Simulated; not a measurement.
# Timings for C2H7Ge: HF and r²SCAN

C2H7Ge has 10 atoms, and is taken here with a charge of +1 and with spin multiplicity 1. A run at the r²SCAN-D4/def2-SVP level (95 basis functions) finished in 1.6 s, on 2 threads of an Arm Neoverse V1. Every run below took under ten seconds.

Neighbour distances: Ge–C 1.98 Å, C–C 1.56 Å, C–H 1.09 to 1.10 Å. No bond of normal length joins C2H5Ge, H and H, which come within 0.84 Å. Single points, run with an electronic-structure code. Each run used 2 threads of an Arm Neoverse V1.

| Method | Basis | Energy (hartree) | Wall time | Notes |
| --- | --- | --- | --- | --- |
| r²SCAN-D4 | def2-SVP (95 functions) | −2156.68840 | 1.6 s | no search from other starts |
| HF | STO-3G (35 functions) | −2130.34990 | 0.14 s |  |

No ratio is drawn from the two times, since the runs differ in settings.

The r²SCAN-D4/def2-SVP run was launched with `dft run input.yaml --threads 2 --pin off --max-ram 4350MiB --events-out events.jsonl --progress --plain --runs-dir runs`.

Times are wall-clock times, each measured once on a host shared with other jobs, which makes it rough. The times of the program are those of a development build of December 2026. Unless noted, its times include a search for a lower state from other starts. The results hold for the settings shown, and need not be converged.
